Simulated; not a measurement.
C3H11NOSi2 at 2 levels of theory: results, times and hardware

C3H11NOSi2 (SMILES CC1(C)O[SiH2]N[SiH2]1) has 18 atoms, and is taken here as neutral and with spin multiplicity 3, which need not be its ground state. A run at the PBE0/def2-SVPD level (239 basis functions) took 26 s, on 4 threads of an Arm Neoverse V1. Every run below took under a minute.

Neighbour distances include: Si–O 1.67 Å, Si–N 1.74 to 1.75 Å, Si–C 1.95 Å, C–O 1.45 Å. Single point, computed with an electronic-structure code. Settings: def2-SVPD (239 functions); unrestricted. PBE0 took 26 s on 4 threads of an Arm Neoverse V1. Result: energy −828.89095 hartree.

Another geometry was used too. Neighbour distances include: Si–O 1.61 Å, Si–N 1.72 to 1.75 Å, Si–C 1.93 Å, C–O 1.43 Å. Single point, run with an electronic-structure code. Settings: def2-SVP (161 functions); unrestricted; no search from other starts. r²SCAN-D4 took 6.6 s on 4 threads of an Arm Neoverse V1. Result: energy −829.19896 hartree.

The PBE0/def2-SVPD run was launched with:
    dft run input.yaml --threads 4 --pin off --max-ram 7830MiB --events-out events.jsonl --progress --plain --runs-dir runs

Each time is the wall time of a single run on a host shared with other jobs, which makes it rough. The program was a development build of December 2026, and later builds may differ in speed. Unless noted, its times include a search for a lower state from other starts. Results belong to these settings; their convergence is not shown here.
